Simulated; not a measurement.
# The cost of calculations on CH6NS

CH6NS has 9 atoms, and is taken here with a charge of +1 and with spin multiplicity 1. A run at the CCSD(T)/def2-TZVPP level (188 basis functions) needed 66 s, on 2 threads of an Arm Neoverse N1. Every run below took under five minutes.

Neighbour distances: C–N 1.27 Å, S–H 1.34 Å, N–H 1.02 to 1.05 Å, C–H 1.09 Å. No bond of normal length joins CH4N and H2S, which come within 2.17 Å. Single points, run with an electronic-structure code. Settings: def2-TZVPP (188 functions). Each run used 2 threads of an Arm Neoverse N1.
- PBE-D4: 2.9 s; energy −494.14294 hartree
- r²SCAN-D4: 5.5 s; energy −494.34952 hartree
- B3LYP-D4: 4.3 s; energy −494.46954 hartree
- PBE0-D4: 3.8 s; energy −494.18415 hartree, HOMO–LUMO gap 4.65 eV
- ωB97M-V: 12 s; energy −494.35890 hartree
- CCSD(T) (7 frozen orbitals): 66 s; energy −493.77069 hartree, correlation energy −0.62375 hartree

With matching settings and hardware, r²SCAN-D4 took about 1.9 times as long as PBE-D4, ωB97M-V about 4.1 times and CCSD(T) about 23 times.

The CCSD(T) run was launched with `dft run in.yaml --threads 2 --pin off --events-out ev --progress --plain --max-ram 4352MiB`.

Times are wall-clock times, each measured once on a host shared with other jobs, which makes it rough. The times of the program are those of a development build of December 2026. Unless noted, its times include a search for a lower state from other starts. Results belong to these settings; their convergence is not shown here.
